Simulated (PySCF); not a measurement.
C8H8O at 2 levels of theory: results, times and hardware

C8H8O (SMILES CC(=O)C1=CC2C=CC12) has 17 atoms, and is taken here as neutral and with spin multiplicity 1. An NMR calculation at the PBE0/pcSseg-1 level (193 basis functions) finished in 21 s in PySCF, on 1 thread of an Arm Neoverse V1.

Neighbour distances: C–O 1.21 Å, C–C 1.33 to 1.56 Å, C–H 1.07 to 1.09 Å. NMR calculations, run with PySCF 2.14.0 (with in-house routines). Settings: pcSseg-1 (193 functions); density fitting. Each one ran with 1 thread of an Arm Neoverse V1.

Method     Mean C shielding (ppm)  Mean H shielding (ppm)  HOMO–LUMO gap (eV)  Wall time
BHandHLYP  64.8                    27.37                   7.60                26 s
PBE0       66.7                    27.15                   5.39                21 s

No cost ratio is given, since the runs differ in settings.

Times are wall-clock times, each measured once on a host shared with other jobs, which makes it rough. Results belong to these settings; their convergence is not shown here.
